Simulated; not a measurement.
# The cost of calculations on AlNH4SF2

AlNH4SF2 has 9 atoms, and is taken here as neutral and with spin multiplicity 1. A run at the CCSD(T)/def2-TZVPP level (233 basis functions) finished in 32 s, on 4 threads of an Intel Xeon 6975P-C (Granite Rapids). Every run below took under a minute.

Neighbour distances include: Al–S 2.52 Å, Al–F 1.66 Å, Al–N 1.77 Å, S–H 1.34 Å. The geometry need not be a minimum. Single points, run with an electronic-structure code. Hardware for each run: 4 threads of an Intel Xeon 6975P-C (Granite Rapids).

| Method | Basis | Energy (hartree) | Correlation energy (hartree) | HOMO–LUMO gap (eV) | Wall time | Notes |
| --- | --- | --- | --- | --- | --- | --- |
| LDA | def2-TZVPP (233 functions) | −893.65631 | – | – | 1.0 s |  |
| PBE-D4 | def2-TZVPP (233 functions) | −897.25467 | – | – | 1.3 s |  |
| B97M-V | def2-TZVPP (233 functions) | −897.57722 | – | – | 4.2 s |  |
| r²SCAN-D4 | def2-TZVPP (233 functions) | −897.65852 | – | – | 2.4 s |  |
| HF | STO-3G (37 functions) | −884.44325 | – | – | 0.10 s |  |
| B3LYP-D4 | def2-TZVPP (233 functions) | −897.87666 | – | – | 1.6 s |  |
| PBE0-D4 | def2-TZVPP (233 functions) | −897.31397 | – | 6.60 | 1.6 s |  |
| ωB97M-V | def2-TZVPP (233 functions) | −897.71146 | – | – | 4.1 s |  |
| B2PLYP | def2-TZVPP (233 functions) | −897.43437 | – | – | 3.5 s | 13 frozen orbitals |
| MP2 | def2-QZVPP (431 functions) | −896.57174 | −1.07750 | – | 9.0 s | 13 frozen orbitals |
| RPA@PBE | def2-TZVPP (233 functions) | −896.95089 | −1.55092 | – | 2.7 s | 13 frozen orbitals |
| CCSD(T) | def2-TZVPP (233 functions) | −896.51537 | −1.05330 | – | 32 s | 13 frozen orbitals |

At the same numerical settings on the same kind of machine, B2PLYP/def2-TZVPP took about 2.7 times as long as PBE-D4/def2-TZVPP, RPA@PBE/def2-TZVPP about 2.1 times and CCSD(T)/def2-TZVPP about 24 times. No ratio to PBE-D4/def2-TZVPP is drawn for MP2/def2-QZVPP, since the runs differ in settings.

The CCSD(T)/def2-TZVPP run was launched with `dft run in.yaml --threads 4 --pin off --events-out ev --progress --plain --max-ram 9574MiB`.

Times are wall-clock times, each measured once on a shared host, where other jobs can slow it. The times of the program are those of a development build of December 2026. Unless noted, its times include a search for a lower state from other starts. Results belong to these settings; their convergence is not shown here.
